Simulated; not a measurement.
# The cost of calculations on NSO3F

NSO3F (SMILES O=NF.O=S=O) has 6 atoms, and is taken here as neutral and with spin multiplicity 1. A run at the CCSD(T)/pcseg-1 level (88 basis functions) needed 17 s, on 1 thread of an Intel Xeon at 2.7 GHz. Every run below took under a minute.

Neighbour distances: S–O 1.43 Å, N–F 1.49 Å, N–O 1.14 Å. No bond of normal length joins SO2 and NOF, which come within 2.54 Å. Single points, run with an electronic-structure code. Settings: pcseg-1 (88 functions). Each one ran with 1 thread of an Intel Xeon at 2.7 GHz.

| Method | Energy (hartree) | Correlation energy (hartree) | Wall time | Notes |
| --- | --- | --- | --- | --- |
| PBE-D3(BJ)-ATM | −777.70886 | – | 2.5 s |  |
| RPBE | −778.18448 | – | 2.1 s |  |
| B97M-V | −777.96324 | – | 7.8 s |  |
| HF | −775.65435 | – | 1.9 s |  |
| B3LYP | −778.22741 | – | 2.6 s |  |
| BHLYP-D4 | −777.99197 | – | 3.6 s |  |
| ωB97M-V | −778.08880 | – | 12 s |  |
| B2PLYP | −777.76375 | – | 5.4 s | 10 frozen orbitals |
| MP2 | −776.72919 | −1.07484 | 2.4 s | 10 frozen orbitals |
| RPA@PBE | −777.12496 | −1.54703 | 4.8 s | 10 frozen orbitals |
| CCSD(T) | −776.75863 | −1.10427 | 17 s | 10 frozen orbitals |

At the same numerical settings on the same kind of machine, ωB97M-V took about 4.9 times as long as PBE-D3(BJ)-ATM, and B2PLYP about 2.2 times. No ratio to PBE-D3(BJ)-ATM is drawn for some of the others, because of different settings or searches for a lower state. MP2 gives 97 % of the correlation energy of CCSD(T).

The CCSD(T) run was launched with `dft run run.yaml --threads 1 --pin off --max-ram 2610MiB --events-out events.jsonl --progress --plain --runs-dir runs`.

Times are wall-clock times, each measured once on a shared host, where other jobs can slow it. The times of the program are those of a development build of December 2026. Unless noted, its times include a search for a lower state from other starts. The results hold for the settings shown, and need not be converged.
